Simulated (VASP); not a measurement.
# Sr3GeO5 at 2 levels of theory: results, times and hardware

The system is a periodic cell of composition Sr3GeO5. A run at the r²SCAN level (36 atoms, 3×3×2 k mesh) took 3.6 min in VASP, on one NVIDIA H100 GPU and 4 MPI ranks on an AMD EPYC 7R13 (Zen 3).

Cell: 36 atoms, space group P4/ncc, edges of 6.963, 6.963 and 11.342 Å, angles of 90°, 15.27 Å³ per atom. Single points with forces, stress and field gradients, computed with VASP 6.6.1. Settings: a 3×3×2 k mesh; no spin polarisation. Hardware for each run: one NVIDIA H100 GPU and 4 MPI ranks on an AMD EPYC 7R13 (Zen 3).

| Method | Basis | Gap (eV) | Pressure (GPa) | Largest force (eV/Å) | Wall time |
| --- | --- | --- | --- | --- | --- |
| PBE | PAW (Ge_d, O, Sr_sv), 520 eV | 2.62 | 0.5 | 0.062 | 3.3 min |
| r²SCAN | PAW (Ge_d, O, Sr_sv), 580 eV | 3.18 | −2.9 | 0.349 | 3.6 min |

No cost ratio is given, since the runs differ in settings. The time of r²SCAN includes a first step with PBE, which took 1.8 min.

Each step of the r²SCAN run was launched with `mpirun -np 4 vasp_std > vasp.out`.

Each time is the wall time of a single run on a shared host, where other jobs can slow it. Other jobs may have used the GPU too. Gaps are read on the k mesh, which can miss the band edges. Results belong to these settings; their convergence is not shown here.
